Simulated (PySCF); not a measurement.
# C6H13GeN at 2 levels of theory: results, times and hardware

C6H13GeN (SMILES CC#CC[N](C)[GeH2][CH3]) has 21 atoms, and is taken here as neutral and with spin multiplicity 1. An NMR calculation at the PBE0/pcSseg-1 level (225 basis functions) finished in 2.1 min in PySCF, on 1 thread of an Intel Xeon at 2.5 GHz. Every run below took under five minutes.

Neighbour distances include: Ge–N 1.85 Å, Ge–C 1.95 Å, C–N 1.44 to 1.45 Å, C–C 1.21 to 1.47 Å. NMR calculations, computed with PySCF 2.14.0 (with in-house routines). Settings: pcSseg-1 (225 functions); density fitting. Each run used 1 thread of an Intel Xeon at 2.5 GHz.

| Method | Mean C shielding (ppm) | Mean H shielding (ppm) | HOMO–LUMO gap (eV) | Wall time | Notes |
| --- | --- | --- | --- | --- | --- |
| PBE0 | 142.4 | 28.94 | 7.22 | 2.1 min | also field gradients |
| mPW1PW91 | 141.6 | 28.99 | 7.26 | 1.7 min |  |

No cost ratio is given, since the runs differ in settings.

Times are wall-clock times, each measured once on a host shared with other jobs, which makes it rough. Results belong to these settings; their convergence is not shown here.
